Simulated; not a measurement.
# How long does CCSD(T) take for C5H7Cl3?

C5H7Cl3 (SMILES ClC1CC(Cl)C(Cl)C1) has 15 atoms, and is taken here as neutral and with spin multiplicity 1. A run at the CCSD(T)/def2-SVP level (159 basis functions) finished in 35 s, on 4 threads of an Arm Neoverse V2. Every run below took under a minute.

Neighbour distances: C–Cl 1.78 to 1.82 Å, C–C 1.52 to 1.55 Å, C–H 1.10 Å. Single points, run with an electronic-structure code. Each one ran with 4 threads of an Arm Neoverse V2.
- MP2 (def2-TZVPP, 379 functions; 20 frozen orbitals): 11 s; energy −1573.43573 hartree, correlation energy −1.41418 hartree
- CCSD(T) (def2-SVP, 159 functions; 20 frozen orbitals): 35 s; energy −1572.54872 hartree, correlation energy −1.21358 hartree

No ratio is drawn from the two times, since the runs differ in settings.

Another geometry was used too. Neighbour distances: C–Cl 1.77 to 1.79 Å, C–C 1.52 to 1.54 Å, C–H 1.09 Å. Single point, run with an electronic-structure code. Settings: def2-SVP (159 functions); no search from other starts. r²SCAN-D4 took 2.1 s on 4 threads of an Arm Neoverse V2. Result: energy −1574.57869 hartree.

The CCSD(T)/def2-SVP run was launched with `dft run input.yaml --threads 4 --pin off --max-ram 7830MiB --events-out events.jsonl --progress --plain --runs-dir runs`.

Times are wall-clock times, each measured once on a host shared with other jobs, which makes it rough. The times of the program are those of a development build of December 2026. Unless noted, its times include a search for a lower state from other starts. Results belong to these settings; their convergence is not shown here.
